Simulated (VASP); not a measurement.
# LaCo2As2 at 3 levels of theory: results, times and hardware

The system is a crystal of composition LaCo2As2. A run at the r²SCAN level (5 atoms, 7×7×7 k mesh) took 53 min in VASP, with 1 MPI rank on an AMD EPYC (Zen 5).

Cell: 5 atoms, space group I4/mmm, edges of 5.987 Å, angles of 140.5°, 140.5° and 57.1°, 17.21 Å³ per atom. Single points with forces, stress and populations, run with VASP 6.6.1. Settings: spin-polarised.
- PBE (plane waves to 520 eV with PAW (As, Co, La); 9×9×9 mesh): 13 min with 1 MPI rank on an AMD EPYC 9R14 (Zen 4); no gap, pressure 1.4 GPa, largest force 0.046 eV/Å, net moment 1.62 μB
- PBEsol (plane waves to 520 eV with PAW (As, Co, La); 14×14×14 mesh; also fields on a grid): 16 min with 4 MPI ranks on an Intel Xeon 6975P-C (Granite Rapids); no gap, pressure −4.0 GPa, largest force 0.256 eV/Å, net moment 1.57 μB
- r²SCAN (plane waves to 660 eV with PAW (As, Co, La); 7×7×7 mesh): 53 min with 1 MPI rank on an AMD EPYC (Zen 5); no gap, pressure 0.2 GPa, largest force 0.196 eV/Å, net moment 0.00 μB

No ratio to PBE is drawn for r²SCAN, since the runs differ in hardware and settings. The time of r²SCAN includes a first step with PBE, which took 13 min. A busy host probably lengthened the run of PBEsol.

Each step of the r²SCAN run was launched with `mpirun -np 1 vasp_std > vasp.out`.

Each time is the wall time of a single run on a shared host, where other jobs can slow it. Results belong to these settings; their convergence is not shown here.
